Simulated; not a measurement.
# What r²SCAN and CCSD(T) cost for C4H3ClO3

C4H3ClO3 (SMILES Cc1oc(=O)oc1Cl) has 11 atoms, and is taken here as neutral and with spin multiplicity 1. A run at the CCSD(T)/def2-SVP level (131 basis functions) took 26 s, on 4 threads of an Arm Neoverse V1. Every run below took under a minute.

Neighbour distances: C–Cl 1.69 Å, C–O 1.19 to 1.39 Å, C–C 1.34 to 1.47 Å, C–H 1.10 Å. Single points, run with an electronic-structure code. Each run used 4 threads of an Arm Neoverse V1.

| Method | Basis | Energy (hartree) | Correlation energy (hartree) | Wall time | Notes |
| --- | --- | --- | --- | --- | --- |
| MP2 | def2-TZVPP (301 functions) | −838.96009 | −1.50379 | 13 s | 12 frozen orbitals |
| CCSD(T) | def2-SVP (131 functions) | −838.12051 | −1.27182 | 26 s | 12 frozen orbitals |

No ratio is drawn from the two times, since the runs differ in settings.

Another geometry was used too. Neighbour distances: C–Cl 1.69 Å, C–O 1.18 to 1.38 Å, C–C 1.34 to 1.48 Å, C–H 1.09 Å. Single point, computed with an electronic-structure code. Settings: def2-SVP (131 functions); no search from other starts. r²SCAN-D4 took 1.8 s on 4 threads of an Arm Neoverse V1. Result: energy −839.44386 hartree.

The CCSD(T)/def2-SVP run was launched with `dft run input.yaml --threads 4 --pin off --max-ram 7830MiB --events-out events.jsonl --progress --plain --runs-dir runs`.

Times are wall-clock times, each measured once on a host shared with other jobs, which makes it rough. The program was a development build of December 2026, and later builds may differ in speed. Unless noted, its times include a search for a lower state from other starts. Results belong to these settings; their convergence is not shown here.
